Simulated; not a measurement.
# The cost of calculations on GaGeH3O

GaGeH3O (SMILES [Ga][O][GeH2].[H]) has 6 atoms, and is taken here as neutral and with spin multiplicity 3, which need not be its ground state. A run at the r²SCAN-D4/def2-SVP level (93 basis functions) needed 2.9 s, on 2 threads of an Intel Xeon Platinum 8259CL (Cascade Lake). Every run below took under a minute.

Neighbour distances: Ge–O 1.77 Å, Ga–O 1.79 Å, Ge–H 1.71 to 1.72 Å. No bond of normal length joins GaGeH2O and H, which come within 1.88 Å. Single points, computed with an electronic-structure code. Settings: unrestricted. Hardware for each run: 2 threads of an Intel Xeon Platinum 8259CL (Cascade Lake).

| Method | Basis | Energy (hartree) | Wall time | Notes |
| --- | --- | --- | --- | --- |
| r²SCAN-D4 | def2-SVP (93 functions) | −4078.16202 | 2.9 s | no search from other starts |
| HF | STO-3G (44 functions) | −4028.13275 | 17 s |  |

No cost ratio is given, since the runs differ in settings. ⟨S²⟩ of the unrestricted determinant reaches 2.91, against 2.00 for a pure spin state.

The r²SCAN-D4/def2-SVP run was launched with `dft run input.yaml --threads 2 --pin off --max-ram 4350MiB --events-out events.jsonl --progress --plain --runs-dir runs`.

Each time is the wall time of a single run on a host shared with other jobs, which makes it rough. The times of the program are those of a development build of December 2026. Unless noted, its times include a search for a lower state from other starts. Results belong to these settings; their convergence is not shown here.
